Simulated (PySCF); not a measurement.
# What WP04 and PBE0 cost for C6H11F3Ge

C6H11F3Ge (SMILES C[CH]1CC[CH2][GeH]1[C](F)(F)F) has 21 atoms, and is taken here as neutral and with spin multiplicity 1. An NMR calculation at the PBE0/pcSseg-1 level (249 basis functions) finished in 49 s in PySCF, on 1 thread of an Arm Neoverse V2. Every run below took under a minute.

Neighbour distances include: Ge–C 1.96 to 2.00 Å, C–F 1.34 to 1.35 Å, C–C 1.52 to 1.54 Å, Ge–H 1.54 Å. NMR calculations, run with PySCF 2.14.0 (with in-house routines). Settings: pcSseg-1 (249 functions); density fitting. Hardware for each run: 1 thread of an Arm Neoverse V2.

| Method | Mean C shielding (ppm) | Mean H shielding (ppm) | HOMO–LUMO gap (eV) | Wall time | Notes |
| --- | --- | --- | --- | --- | --- |
| PBE0 | 140.5 | 29.62 | 8.83 | 49 s | also field gradients |
| WP04 | 126.1 | 30.01 | 8.23 | 46 s |  |

No cost ratio is given, since the runs differ in settings.

Times are wall-clock times, each measured once on a shared host, where other jobs can slow it. Results belong to these settings; their convergence is not shown here.
